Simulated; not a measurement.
# How long does r²SCAN take for VN3H5Cl?

VN3H5Cl has 10 atoms, and is taken here as neutral and with spin multiplicity 1. A run at the r²SCAN-D4/def2-SVP level (116 basis functions) finished in 3.6 s, on 2 threads of an Arm Neoverse V1. Every run below took under ten seconds.

Neighbour distances include: V–Cl 3.11 Å, V–N 1.60 to 1.91 Å, N–N 1.38 Å, V–H 1.51 Å. Single points, computed with an electronic-structure code. Each one ran with 2 threads of an Arm Neoverse V1.

| Method | Basis | Energy (hartree) | HOMO–LUMO gap (eV) | Wall time | Notes |
| --- | --- | --- | --- | --- | --- |
| r²SCAN-D4 | def2-SVP (116 functions) | −1570.84346 | 2.37 | 3.6 s | no search from other starts |
| HF | STO-3G (47 functions) | −1551.71801 | – | 0.46 s |  |

No cost ratio is given, since the runs differ in settings.

The r²SCAN-D4/def2-SVP run was launched with `dft run input.yaml --threads 2 --pin off --max-ram 5220MiB --events-out events.jsonl --progress --plain --runs-dir runs`.

Each time is the wall time of a single run on a host shared with other jobs, which makes it rough. The times of the program are those of a development build of December 2026. Unless noted, its times include a search for a lower state from other starts. Results belong to these settings; their convergence is not shown here.
